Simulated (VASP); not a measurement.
# How long does PBE0 take for US?

The system is a crystal of composition US. A run at the PBE0 level (2 atoms, 6×6×6 k mesh) finished in 13 min in VASP, with 8 MPI ranks on an Intel Xeon Platinum 8375C (Ice Lake).

Cell: 2 atoms, space group F-43m, edges of 4.361 Å, angles of 60°, 29.32 Å³ per atom. Single points, run with VASP 6.6.1. Settings: a 10×10×10 k mesh. Each one ran with 1 MPI rank on an AMD EPYC 7R13 (Zen 3).
- PBE (plane waves to 500 eV with PAW (S, U); no spin polarisation): 60 s; no gap, pressure −3.8 GPa
- r²SCAN (plane waves to 800 eV with PAW (S, U); spin-polarised; also populations): 14 min; no gap, pressure −0.8 GPa, net moment 4.00 μB

No ratio is drawn from the two times, since the runs differ in settings. The time of r²SCAN includes a first step with PBE, which took 2.5 min. A busy host probably lengthened the runs of PBE and r²SCAN.

Another cell: 2 atoms, space group F-43m, edges of 4.200 Å, angles of 60°, 26.20 Å³ per atom. Single points, computed with VASP 6.6.1. Settings: plane waves to 450 eV with PAW (S, U); no spin polarisation.
- PBE (7×7×7 mesh): 11 s with 1 MPI rank on an Intel Xeon 6975P-C (Granite Rapids); no gap, pressure 4.5 GPa
- PBE0 (6×6×6 mesh): 13 min with 8 MPI ranks on an Intel Xeon Platinum 8375C (Ice Lake); no gap, pressure 2.8 GPa

No ratio is drawn from the two times, since the runs differ in hardware and settings. The time of PBE0 includes a first step with PBE, which took 8.9 s.

Each step of the PBE0 run was launched with `mpirun -np 8 vasp_std > vasp.out`.

Each time is the wall time of a single run on a shared host, where other jobs can slow it. Some runs may not have reached the lowest state. Results belong to these settings; their convergence is not shown here.
